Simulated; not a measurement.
# The cost of calculations on CH3AlGaP

CH3AlGaP has 7 atoms, and is taken here as neutral and with spin multiplicity 1. A run at the r²SCAN-D4/def2-SVP level (97 basis functions) took 7.8 s, on 1 thread of an AMD EPYC (Zen 3).

Neighbour distances include: Ga–P 2.47 Å, Ga–Al 2.74 Å, C–P 1.71 Å, Al–C 2.00 Å. Single points, run with an electronic-structure code. Each one ran with 1 thread of an AMD EPYC (Zen 3).

| Method | Basis | Energy (hartree) | Wall time | Notes |
| --- | --- | --- | --- | --- |
| r²SCAN-D4 | def2-SVP (97 functions) | −2547.95579 | 7.8 s | no search from other starts |
| HF | STO-3G (44 functions) | −2515.82085 | 13 s |  |

No ratio is drawn from the two times, since the runs differ in settings. A busy host probably lengthened the run of HF/STO-3G.

The r²SCAN-D4/def2-SVP run was launched with `dft run input.yaml --threads 1 --pin off --max-ram 2610MiB --events-out events.jsonl --progress --plain --runs-dir runs`.

Times are wall-clock times, each measured once on a host shared with other jobs, which makes it rough. The times of the program are those of a development build of December 2026. Unless noted, its times include a search for a lower state from other starts. Results belong to these settings; their convergence is not shown here.
